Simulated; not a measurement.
# C3H4CuIN2 at 8 levels of theory: results, times and hardware

C3H4CuIN2 has 11 atoms, and is taken here as neutral and with spin multiplicity 1. A run at the CCSD(T)/def2-SVP level (147 basis functions) needed 47 s, on 4 threads of an Arm Neoverse V2, building on an earlier run. Every run below took under a minute.

Neighbour distances include: Cu–I 2.40 Å, Cu–N 1.89 Å, N–N 1.35 Å, C–N 1.35 to 1.36 Å. Single points, run with an electronic-structure code. Settings: no search from other starts; core potential; started from an earlier run. Each one ran with 4 threads of an Arm Neoverse V2.

| Method | Basis | Energy (hartree) | Correlation energy (hartree) | HOMO–LUMO gap (eV) | Dipole (D) | Wall time | Notes |
| --- | --- | --- | --- | --- | --- | --- | --- |
| LDA | def2-TZVP (274 functions) | −2159.52596 | – | 2.69 | – | 2.1 s |  |
| PBE-D4 | def2-TZVP (274 functions) | −2164.11533 | – | 2.72 | 9.30 | 4.4 s | also forces |
| r²SCAN-D4 | def2-TZVP (274 functions) | −2164.60933 | – | 3.03 | – | 7.5 s |  |
| HF | def2-TZVP (274 functions) | −2160.56615 | – | 10.27 | – | 7.5 s |  |
| PBE0-D4 | def2-TZVP (274 functions) | −2164.14048 | – | 4.64 | – | 7.5 s |  |
| ωB97M-V | def2-TZVP (274 functions) | −2164.43575 | – | 8.83 | – | 18 s |  |
| MP2 | def2-TZVP (274 functions) | −2162.38503 | −1.81885 | – | – | 7.0 s | 18 frozen orbitals |
| CCSD(T) | def2-SVP (147 functions) | −2161.28620 | −1.20529 | – | – | 47 s | 18 frozen orbitals |

No ratio to PBE-D4/def2-TZVP is drawn for the higher levels, since the runs differ in settings.

The CCSD(T)/def2-SVP run was launched with `dft run in.yaml --threads 4 --pin off --events-out ev --progress --plain --max-ram 4787MiB`.

Times are wall-clock times, each measured once on a host shared with other jobs, which makes it rough. The program was a development build of December 2026, and later builds may differ in speed. Results belong to these settings; their convergence is not shown here.
